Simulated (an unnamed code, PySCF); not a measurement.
# C5H5NOSe: results and run times by method

C5H5NOSe (SMILES CC(=O)c1cn[se]c1) has 13 atoms, and is taken here as neutral and with spin multiplicity 1. A run at the CCSD(T)/def2-SVP level (155 basis functions) finished in 67 s in the unnamed code, on 4 threads of an Arm Neoverse V1.

Neighbour distances include: N–Se 1.84 Å, C–Se 1.85 Å, C–O 1.23 Å, C–N 1.32 Å. Single points, computed with the unnamed code. Hardware for each run: 4 threads of an Arm Neoverse V1.

| Method | Basis | Energy (hartree) | Correlation energy (hartree) | Wall time | Notes |
| --- | --- | --- | --- | --- | --- |
| MP2 | def2-TZVPP (335 functions) | −2722.99366 | −1.50235 | 14 s | 16 frozen orbitals |
| CCSD(T) | def2-SVP (155 functions) | −2722.14473 | −1.32389 | 67 s | 16 frozen orbitals |

No ratio is drawn from the two times, since the runs differ in settings.

Another geometry was used too. Neighbour distances include: N–Se 1.78 Å, C–Se 1.83 Å, C–O 1.21 Å, C–N 1.30 Å. TDDFT calculation with polarisability, run with PySCF 2.14.0 (with in-house routines). Settings: def2-SVPD (224 functions); density fitting; PBE0 (6 singlets and 2 triplets). Result: lowest singlet excitation 3.80 eV, HOMO–LUMO gap 5.53 eV.

Neighbour distances include: N–Se 1.78 Å, C–Se 1.83 Å, C–O 1.21 Å, C–N 1.30 Å. Single point, computed with the unnamed code. Settings: def2-SVP (155 functions); no search from other starts. r²SCAN-D4 took 2.5 s on 4 threads of an Arm Neoverse V1. Result: energy −2724.33239 hartree.

The CCSD(T)/def2-SVP run was launched with `dft run input.yaml --threads 4 --pin off --max-ram 7830MiB --events-out events.jsonl --progress --plain --runs-dir runs`.

Each time is the wall time of a single run on a shared host, where other jobs can slow it. The unnamed code was a development build of December 2026, and later builds may differ in speed. Unless noted, its times include a search for a lower state from other starts. Results belong to these settings; their convergence is not shown here.
